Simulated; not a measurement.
The cost of calculations on SiH2Se2Cl2

SiH2Se2Cl2 (SMILES Cl[Si](Cl)([SeH])[SeH]) has 7 atoms, and is taken here as neutral and with spin multiplicity 3, which need not be its ground state. A run at the PBE0/def2-SVPD level (176 basis functions) finished in 40 s, on 2 threads of an Arm Neoverse V1.

Neighbour distances: Si–Se 2.26 Å, Si–Cl 2.06 Å, Se–H 1.47 Å. Single point, computed with an electronic-structure code. Settings: def2-SVPD (176 functions); unrestricted. PBE0 took 40 s on 2 threads of an Arm Neoverse V1. Result: energy −6012.25500 hartree.

Another geometry was used too. Neighbour distances: Si–Se 2.31 Å, Si–Cl 2.02 Å, Se–H 1.44 Å. Single point, run with an electronic-structure code. Settings: def2-SVP (128 functions); unrestricted; no search from other starts. r²SCAN-D4 took 7.2 s on 2 threads of an Arm Neoverse V1. Result: energy −6013.14333 hartree.

The PBE0/def2-SVPD run was launched with:
    dft run input.yaml --threads 2 --pin off --max-ram 6090MiB --events-out events.jsonl --progress --plain --runs-dir runs

Times are wall-clock times, each measured once on a shared host, where other jobs can slow it. The times of the program are those of a development build of December 2026. Unless noted, its times include a search for a lower state from other starts. The results hold for the settings shown, and need not be converged.
